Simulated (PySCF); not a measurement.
# How long does B3LYP take for Si3N3H9?

Si3N3H9 (SMILES N1[SiH2]N[SiH2]N[SiH2]1) has 15 atoms, and is taken here as neutral and with spin multiplicity 1. A run at the B3LYP/def2-SVP level (141 basis functions) took 6.8 s in PySCF, on 1 thread of an Arm Neoverse V2. Every run below took under a minute.

Neighbour distances: Si–N 1.73 Å, Si–H 1.47 to 1.48 Å, N–H 1.01 Å. NMR calculation, run with PySCF 2.14.0 (with in-house routines). Settings: pcSseg-1 (168 functions); density fitting; continuum solvent, acetonitrile. mPW1PW91 took 18 s on 1 thread of an Arm Neoverse V2. Result: mean H shielding 28.16 ppm, HOMO–LUMO gap 7.95 eV.

The geometry is the same as above. Single point, run with PySCF 2.14.0 (with in-house routines). Settings: def2-SVP (141 functions); density fitting; continuum solvent, acetonitrile. B3LYP took 6.8 s on 1 thread of an Arm Neoverse V2. Result: energy −1037.95904 hartree, HOMO–LUMO gap 7.65 eV, dipole 0.16 D.

Times are wall-clock times, each measured once on a shared host, where other jobs can slow it. Results belong to these settings; their convergence is not shown here.
